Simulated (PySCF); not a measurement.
How long does PBE0 take for C6H11ClOSi?

C6H11ClOSi (SMILES C=CCC1CCO[SiH]1Cl) has 20 atoms, and is taken here as neutral and with spin multiplicity 1. An NMR calculation at the PBE0/pcSseg-1 level (222 basis functions) took 36 s in PySCF, on 1 thread of an AMD EPYC 9B45 (Zen 5).

Neighbour distances include: Si–Cl 2.07 Å, Si–O 1.67 Å, Si–C 1.89 Å, C–O 1.42 Å. NMR calculations, computed with PySCF 2.14.0 (with in-house routines). Settings: pcSseg-1 (222 functions); density fitting. Hardware for each run: 1 thread of an AMD EPYC 9B45 (Zen 5).

Method  Mean C shielding (ppm)  Mean H shielding (ppm)  HOMO–LUMO gap (eV)  Wall time  Notes
PBE     103.7                   27.58                   5.61                39 s
PBE0    109.5                   27.74                   7.79                36 s       also field gradients and fields on a grid

No ratio is drawn from the two times, since the runs differ in settings.

Times are wall-clock times, each measured once on a host shared with other jobs, which makes it rough. Results belong to these settings; their convergence is not shown here.
